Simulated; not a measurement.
What BLYP and CCSD(T) cost for CH8GeSn

CH8GeSn (SMILES [CH3][GeH2][SnH3]) has 11 atoms, and is taken here as neutral and with spin multiplicity 1. A run at the CCSD(T)/def2-TZVPP level (241 basis functions) took 3.0 min, on 4 threads of an Arm Neoverse V2. Every run below took under five minutes.

Neighbour distances include: Sn–Ge 2.60 Å, Ge–C 1.96 Å, Sn–H 1.71 Å, Ge–H 1.54 Å. Single points, computed with an electronic-structure code. Settings: core potential. Each one ran with 4 threads of an Arm Neoverse V2.

Method      Basis                       Energy (hartree)  Correlation energy (hartree)  HOMO–LUMO gap (eV)  Dipole (D)  Wall time  Notes
BLYP-D4     def2-TZVPP (241 functions)  −2334.19999       –                             5.70                –           2.0 s
revPBE-D4   def2-TZVPP (241 functions)  −2334.11705       –                             5.87                –           1.8 s
B97M-V      def2-TZVPP (241 functions)  −2333.84613       –                             6.34                –           8.5 s
r²SCAN-D4   def2-TZVPP (241 functions)  −2334.27081       –                             6.43                1.03        4.3 s      also forces
HSE06-D4    def2-TZVPP (241 functions)  −2333.91580       –                             6.91                –           2.9 s
PBE0-D4     def2-TZVPP (241 functions)  −2333.92106       –                             7.66                –           4.1 s
r²SCANh-D4  def2-TZVPP (241 functions)  −2334.25128       –                             7.08                –           4.2 s
PBE-QIDH    def2-TZVPP (241 functions)  −2333.38787       –                             –                   –           5.0 s      14 frozen orbitals
MP2         def2-QZVPP (468 functions)  −2332.56836       −1.27443                      –                   –           19 s       14 frozen orbitals
RPA@PBE     def2-TZVPP (241 functions)  −2332.45238       −1.26303                      –                   –           4.8 s      14 frozen orbitals
CCSD(T)     def2-TZVPP (241 functions)  −2332.09479       −0.84663                      –                   –           3.0 min    14 frozen orbitals

With matching settings and hardware, PBE-QIDH/def2-TZVPP took about 2.5 times as long as BLYP-D4/def2-TZVPP, RPA@PBE/def2-TZVPP about 2.4 times and CCSD(T)/def2-TZVPP about 91 times. No ratio to BLYP-D4/def2-TZVPP is drawn for r²SCAN-D4/def2-TZVPP or MP2/def2-QZVPP, since the runs differ in settings.

The CCSD(T)/def2-TZVPP run was launched with:
    dft run in.yaml --threads 4 --pin off --events-out ev --progress --plain --max-ram 10444MiB

Each time is the wall time of a single run on a shared host, where other jobs can slow it. The program was a development build of December 2026, and later builds may differ in speed. Unless noted, its times include a search for a lower state from other starts. Results belong to these settings; their convergence is not shown here.
